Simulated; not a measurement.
# What PBE and PBE0 cost for C35H30S7

C35H30S7 (SMILES Cc1csc(-c2sc(-c3sc(-c4sc(-c5sc(-c6sc(-c7sccc7C)cc6C)cc5C)cc4C)cc3C)cc2C)c1) has 72 atoms, and is taken here as neutral and with spin multiplicity 3, which need not be its ground state. A run at the PBE0-D4/def2-SVP level (766 basis functions) needed 33 s, on one NVIDIA H100 GPU and 4 threads of an AMD EPYC 7R13 (Zen 3). Every run below took under a minute.

Neighbour distances: C–S 1.73 to 1.76 Å, C–C 1.38 to 1.50 Å, C–H 1.10 to 1.11 Å. Single points, run with an electronic-structure code. Settings: def2-SVP (766 functions); unrestricted; no search from other starts; density fitting. Hardware for each run: one NVIDIA H100 GPU and 4 threads of an AMD EPYC 7R13 (Zen 3).
- PBE-D4 (started from an earlier run): 14 s; energy −4134.48391 hartree
- PBE0-D4: 33 s; energy −4134.80537 hartree

No cost ratio is given, since the runs differ in settings.

The PBE0-D4 run was launched with `dft run in.yaml --threads 4 --pin off --events-out ev --progress --plain --max-ram 66560MiB --backend cuda --devices 0, --max-vram 37GiB`.

Each time is the wall time of a single run on a host shared with other jobs, which makes it rough. Other jobs may have used the GPU too. The program was a development build of December 2026, and later builds may differ in speed. Results belong to these settings; their convergence is not shown here.
